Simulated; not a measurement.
# The cost of calculations on PbCNSCl

The system is a crystal of composition PbCNSCl. A run at the r²SCAN level (20 atoms, 3×7×3 k mesh) finished in 2.3 min, on 1 thread of an Arm Neoverse V1. Every run below took under five minutes.

Cell: 20 atoms, space group Pnma, edges of 10.166, 4.255 and 9.589 Å, angles of 90°, 20.74 Å³ per atom. Single points with forces, stress, populations and field gradients, run with an electronic-structure code. Settings: a 3×7×3 k mesh; no spin polarisation. Each run used 1 thread of an Arm Neoverse V1.
- PBE (plane waves to 420 eV with PAW): 64 s; gap 3.14 eV, pressure 1.6 GPa, largest force 0.013 eV/Å
- PBEsol (plane waves to 420 eV with PAW): 69 s; gap 3.05 eV, pressure −1.0 GPa, largest force 0.110 eV/Å
- r²SCAN (plane waves to 500 eV with PAW): 2.3 min; gap 3.46 eV, pressure −0.3 GPa, largest force 0.809 eV/Å

No ratio to PBE is drawn for r²SCAN, since the runs differ in settings.

The r²SCAN run was launched with `dft run input.yaml --threads 1 --pin off --max-ram 3072MiB --backend cpu --events-out ev --progress --plain --runs-dir out`.

Times are wall-clock times, each measured once on a host shared with other jobs, which makes it rough. The program was a development build of December 2026, and later builds may differ in speed. Gaps are read on the k mesh, which can miss the band edges. The results hold for the settings shown, and need not be converged.
